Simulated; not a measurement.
# Timings for CH5BFSi: HF and r²SCAN

CH5BFSi has 9 atoms, and is taken here as neutral and with spin multiplicity 2. A run at the r²SCAN-D4/def2-SVP level (85 basis functions) needed 2.4 s, on 2 threads of an Arm Neoverse V1.

Neighbour distances include: Si–F 1.63 Å, Si–C 1.90 Å, B–Si 2.10 Å, B–C 1.58 Å. Single points, computed with an electronic-structure code. Settings: unrestricted. Each run used 2 threads of an Arm Neoverse V1.

| Method | Basis | Energy (hartree) | Wall time | Notes |
| --- | --- | --- | --- | --- |
| r²SCAN-D4 | def2-SVP (85 functions) | −454.95076 | 2.4 s | no search from other starts |
| HF | STO-3G (29 functions) | −448.27040 | 0.16 s |  |

No cost ratio is given, since the runs differ in settings.

The r²SCAN-D4/def2-SVP run was launched with `dft run input.yaml --threads 2 --pin off --max-ram 4350MiB --events-out events.jsonl --progress --plain --runs-dir runs`.

Times are wall-clock times, each measured once on a shared host, where other jobs can slow it. The program was a development build of December 2026, and later builds may differ in speed. Unless noted, its times include a search for a lower state from other starts. Results belong to these settings; their convergence is not shown here.
